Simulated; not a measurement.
# What MP2 and CCSD(T) cost for BSi3NH10

BSi3NH10 (SMILES [SiH3][SiH]1[BH2-][NH2+][SiH2]1) has 15 atoms, and is taken here as neutral and with spin multiplicity 1. A run at the CCSD(T)/def2-SVP level (132 basis functions) took 26 s, on 2 threads of an Intel Xeon at 2.5 GHz (Skylake/Cascade Lake). Every run below took under a minute.

Neighbour distances include: Si–Si 2.33 to 2.34 Å, Si–N 1.87 Å, B–Si 2.08 Å, B–N 1.66 Å. Single points, computed with an electronic-structure code. Each one ran with 2 threads of an Intel Xeon at 2.5 GHz (Skylake/Cascade Lake).

| Method | Basis | Energy (hartree) | Correlation energy (hartree) | Wall time | Notes |
| --- | --- | --- | --- | --- | --- |
| MP2 | def2-TZVPP (328 functions) | −952.53122 | −0.71790 | 27 s | 17 frozen orbitals |
| CCSD(T) | def2-SVP (132 functions) | −952.09601 | −0.68132 | 26 s | 17 frozen orbitals |

No cost ratio is given, since the runs differ in settings.

The CCSD(T)/def2-SVP run was launched with `dft run input.yaml --threads 2 --pin off --max-ram 5220MiB --events-out events.jsonl --progress --plain --runs-dir runs`.

Each time is the wall time of a single run on a shared host, where other jobs can slow it. The times of the program are those of a development build of December 2026. Unless noted, its times include a search for a lower state from other starts. Results belong to these settings; their convergence is not shown here.
